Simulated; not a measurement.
# What PBE and RPA@PBE cost for C4H13GeN

C4H13GeN has 19 atoms, and is taken here as neutral and with spin multiplicity 1. A run at the RPA@PBE/def2-TZVP level (281 basis functions) needed 16 s, on 4 threads of an Arm Neoverse V1, building on an earlier run. Every run below took under a minute.

Neighbour distances include: Ge–N 1.85 Å, Ge–C 1.95 to 1.96 Å, C–N 1.44 Å, Ge–H 1.55 Å. Single points, computed with an electronic-structure code. Settings: def2-TZVP (281 functions); no search from other starts; started from an earlier run. Each one ran with 4 threads of an Arm Neoverse V1.

| Method | Energy (hartree) | Correlation energy (hartree) | HOMO–LUMO gap (eV) | Dipole (D) | Wall time | Notes |
| --- | --- | --- | --- | --- | --- | --- |
| LDA | −2286.94145 | – | 4.65 | – | 3.5 s |  |
| PBE-D4 | −2291.48566 | – | 4.74 | 0.70 | 6.0 s | also forces |
| r²SCAN-D4 | −2291.95116 | – | 5.63 | – | 9.5 s |  |
| HF | −2288.93786 | – | 12.55 | – | 7.0 s |  |
| CAM-B3LYP-D4 | −2292.10303 | – | 8.93 | – | 11 s |  |
| PBE0-D4 | −2291.57703 | – | 6.81 | – | 9.0 s |  |
| MP2 | −2290.09392 | −1.15603 | – | – | 11 s | 14 frozen orbitals |
| RPA@PBE | −2290.76474 | −1.90321 | – | – | 16 s | 14 frozen orbitals |

No ratio to PBE-D4 is drawn for the higher levels, since the runs differ in settings.

The RPA@PBE run was launched with `dft run in.yaml --threads 4 --pin off --events-out ev --progress --plain --max-ram 4787MiB`.

Each time is the wall time of a single run on a shared host, where other jobs can slow it. The times of the program are those of a development build of December 2026. The results hold for the settings shown, and need not be converged.
